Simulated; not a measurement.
# Zr2Cd at 4 levels of theory: results, times and hardware

The system is a periodic cell of composition Zr2Cd. A run at the HSE06 level (3 atoms, 5×5×5 k mesh) needed 50 s, on 4 threads of an Arm Neoverse N1. Every run below took under five minutes.

Cell: 3 atoms, edges of 7.334, 7.332 and 3.091 Å, angles of 77.9°, 77.8° and 24.3°, 22.29 Å³ per atom. Single points with forces and stress, run with an electronic-structure code. Settings: plane waves to 420 eV with PAW; no spin polarisation.

| Method | k mesh | Gap (eV) | Pressure (GPa) | Largest force (eV/Å) | Wall time | Hardware | Notes |
| --- | --- | --- | --- | --- | --- | --- | --- |
| PBE | 6×6×6 | none | 0.6 | 0.044 | 1.9 s | 1 thread, Intel Xeon 6975P-C (Granite Rapids) |  |
| PBEsol | 9×9×9 | none | −3.6 | 0.038 | 5.6 s | 2 threads, Intel Xeon 6975P-C (Granite Rapids) | also bands on a path, fields on a grid and band characters |
| HSE06 | 5×5×5 | none | 0.3 | 0.258 | 50 s | 4 threads, Arm Neoverse N1 |  |

No ratio to PBE is drawn for HSE06, since the runs differ in hardware and settings.

Starting cell: 3 atoms, space group I4/mmm, edges of 3.325, 3.325 and 6.582 Å, angles of 75.4°, 75.4° and 90°, 22.66 Å³ per atom. Relaxation of cell and atoms, run with an electronic-structure code. Further output: DOS, Bader charges, populations and fields on a grid. Settings: plane waves to 500 eV with PAW; a 9×9×9 k mesh; no spin polarisation; started from an earlier run. r²SCAN took 2.8 min on 2 threads of an Arm Neoverse V1. Result: relaxed volume 22.25 Å³/atom, no gap.

The HSE06 run was launched with `dft run input.yaml --threads 4 --pin off --max-ram 65536MiB --backend cpu --events-out ev --progress --plain --runs-dir out`.

Each time is the wall time of a single run, in some cases on a host shared with other jobs. The times of the program are those of a development build of December 2026. Results belong to these settings; their convergence is not shown here.
